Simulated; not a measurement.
# C5H9B: results and run times by method

C5H9B (SMILES BCC(C)C#C) has 15 atoms, and is taken here as neutral and with spin multiplicity 1. A run at the CCSD(T)/def2-SVP level (129 basis functions) took 46 s, on 2 threads of an AMD EPYC (Zen 3). Every run below took under a minute.

Neighbour distances: C–C 1.21 to 1.54 Å, B–C 1.56 Å, C–H 1.07 to 1.11 Å, B–H 1.21 Å. Single points, computed with an electronic-structure code. Hardware for each run: 2 threads of an AMD EPYC (Zen 3).
- MP2 (def2-TZVPP, 312 functions; 6 frozen orbitals): 24 s; energy −220.18327 hartree, correlation energy −0.92395 hartree
- CCSD(T) (def2-SVP, 129 functions; 6 frozen orbitals): 46 s; energy −219.87597 hartree, correlation energy −0.85601 hartree

No ratio is drawn from the two times, since the runs differ in settings.

Another geometry was used too. Neighbour distances: C–C 1.20 to 1.54 Å, B–C 1.57 Å, C–H 1.05 to 1.10 Å, B–H 1.17 Å. Single point, run with an electronic-structure code. Settings: def2-SVP (129 functions); no search from other starts. r²SCAN-D4 took 5.7 s on 2 threads of an AMD EPYC (Zen 3). Result: energy −220.38945 hartree, HOMO–LUMO gap 4.75 eV.

The CCSD(T)/def2-SVP run was launched with `dft run input.yaml --threads 2 --pin off --max-ram 5220MiB --events-out events.jsonl --progress --plain --runs-dir runs`.

Times are wall-clock times, each measured once on a host shared with other jobs, which makes it rough. The program was a development build of December 2026, and later builds may differ in speed. Unless noted, its times include a search for a lower state from other starts. The results hold for the settings shown, and need not be converged.
